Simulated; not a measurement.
# YbSi2: results and run times by method

The system is a crystal of composition YbSi2. A run at the r²SCAN level (3 atoms, 14×14×14 k mesh) needed 34 s, on 2 threads of an Arm Neoverse V2.

Cell: 3 atoms, space group I4/mmm, edges of 5.556 Å, angles of 144.8°, 144.8° and 50.6°, 18.89 Å³ per atom. Single points with forces, stress and populations, computed with an electronic-structure code. Settings: a 14×14×14 k mesh; no spin polarisation. Hardware for each run: 2 threads of an Arm Neoverse V2.

| Method | Basis | Gap (eV) | Pressure (GPa) | Largest force (eV/Å) | Wall time | Notes |
| --- | --- | --- | --- | --- | --- | --- |
| LDA | PAW, 420 eV | none | −5.2 | 0.012 | 10 s |  |
| PBEsol | PAW, 420 eV | none | −3.0 | 0.027 | 10 s |  |
| r²SCAN | PAW, 500 eV | none | −0.9 | 0.183 | 34 s | also fields on a grid |

No ratio to LDA is drawn for r²SCAN, since the runs differ in settings.

The r²SCAN run was launched with `dft run input.yaml --threads 2 --pin off --max-ram 2662MiB --backend cpu --events-out ev --progress --plain --runs-dir out`.

Times are wall-clock times, each measured once on a shared host, where other jobs can slow it. The times of the program are those of a development build of December 2026. Results belong to these settings; their convergence is not shown here.
